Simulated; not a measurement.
# What PBE and CCSD(T) cost for CH4BSi

CH4BSi has 7 atoms, and is taken here as neutral and with spin multiplicity 2. A run at the CCSD(T)/def2-TZVPP level (160 basis functions) finished in 81 s, on 2 threads of an Intel Xeon Platinum 8175M (Skylake).

Neighbour distances include: Si–C 2.04 Å, B–Si 1.92 Å, B–C 1.48 Å, Si–H 1.48 Å. Single points, computed with an electronic-structure code. Settings: def2-TZVPP (160 functions); unrestricted. Hardware for each run: 2 threads of an Intel Xeon Platinum 8175M (Skylake).

| Method | Energy (hartree) | Correlation energy (hartree) | Wall time | Notes |
| --- | --- | --- | --- | --- |
| PBE-D4 | −354.49684 | – | 4.8 s |  |
| r²SCAN-D4 | −354.67463 | – | 9.0 s |  |
| B3LYP-D4 | −354.77530 | – | 6.5 s |  |
| PBE0-D4 | −354.53513 | – | 6.5 s |  |
| ωB97M-V | −354.67543 | – | 18 s |  |
| CCSD(T) | −354.12806 | −0.42277 | 81 s | 7 frozen orbitals |

No ratio to PBE-D4 is drawn for the higher levels, because of different settings or searches for a lower state.

The CCSD(T) run was launched with `dft run in.yaml --threads 2 --pin off --events-out ev --progress --plain --max-ram 4352MiB`.

Times are wall-clock times, each measured once on a shared host, where other jobs can slow it. The program was a development build of December 2026, and later builds may differ in speed. Unless noted, its times include a search for a lower state from other starts. The results hold for the settings shown, and need not be converged.
